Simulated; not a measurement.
# How long does HSE06 take for Ga14PN16?

The system is a supercell of composition Ga14PN16. A run at the HSE06 level (31 atoms, 1×1×1 shifted k mesh) needed 2.3 min, on 8 threads of an Arm Neoverse V1, building on an earlier run.

Cell: 31 atoms, edges of 6.437, 6.437 and 10.487 Å, angles of 90°, 90° and 120°, 12.14 Å³ per atom. Single points with forces, computed with an electronic-structure code. Settings: a 1×1×1 shifted k mesh; spin-polarised; total moment held. Each run used 8 threads of an Arm Neoverse V1.

| Method | Basis | Gap (eV) | Largest force (eV/Å) | Net moment (μB) | Wall time | Notes |
| --- | --- | --- | --- | --- | --- | --- |
| PBE | PAW (an earlier set), 550 eV | 0.48 | 0.031 | 1.00 | 11 s |  |
| r²SCAN | PAW (an earlier set), 500 eV | 0.71 | 0.296 | 1.00 | 15 s |  |
| HSE06 | PAW (an earlier set), 420 eV | 1.60 | 0.398 | 1.00 | 2.3 min | started from an earlier run; also populations, field gradients and analysis of states |

No ratio to PBE is drawn for r²SCAN or HSE06, since the runs differ in settings. At one k point in this cell, the results of HSE06 may be off.

The HSE06 run was launched with `dft run input.yaml --threads 8 --pin off --max-ram 19783MiB --backend cpu --events-out ev --progress --plain --runs-dir out`.

Times are wall-clock times, each measured once on a shared host, where other jobs can slow it. The program was a development build of December 2026, and later builds may differ in speed. With spin, its times can include a search for a lower state. Gaps lie between the cell's highest filled and lowest empty level on the k mesh. The 1×1×1 mesh is coarse, and a denser one would cost more. The results hold for the settings shown, and need not be converged.
